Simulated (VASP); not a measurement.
LuC at 2 levels of theory: results, times and hardware

The system is a crystal of composition LuC. A run at the HSE06 level (2 atoms, 4×4×4 k mesh) needed 19 min in VASP, with 1 MPI rank on an Intel Xeon Platinum 8488C (Sapphire Rapids).

Cell: 2 atoms, space group Fm-3m, edges of 3.539 Å, angles of 60°, 15.67 Å³ per atom. Single points, run with VASP 6.6.1. Settings: plane waves to 520 eV with PAW (C, Lu); no spin polarisation.

Method  k mesh  Gap (eV)  Pressure (GPa)  Wall time  Hardware
PBE     9×9×9   none      −7.2            33 s       1 MPI rank, Intel Xeon Platinum 8259CL (Cascade Lake)
HSE06   4×4×4   none      −5.8            19 min     1 MPI rank, Intel Xeon Platinum 8488C (Sapphire Rapids)

No ratio is drawn from the two times, since the runs differ in hardware and settings. The time of HSE06 includes a first step with PBE, which took 7.1 s. A busy host probably lengthened the run of HSE06.

Each step of the HSE06 run was launched with:
    mpirun -np 1 vasp_std > vasp.out

Times are wall-clock times, each measured once on a host shared with other jobs, which makes it rough. The 4×4×4 mesh is coarse, and a denser one would cost more. The results hold for the settings shown, and need not be converged.
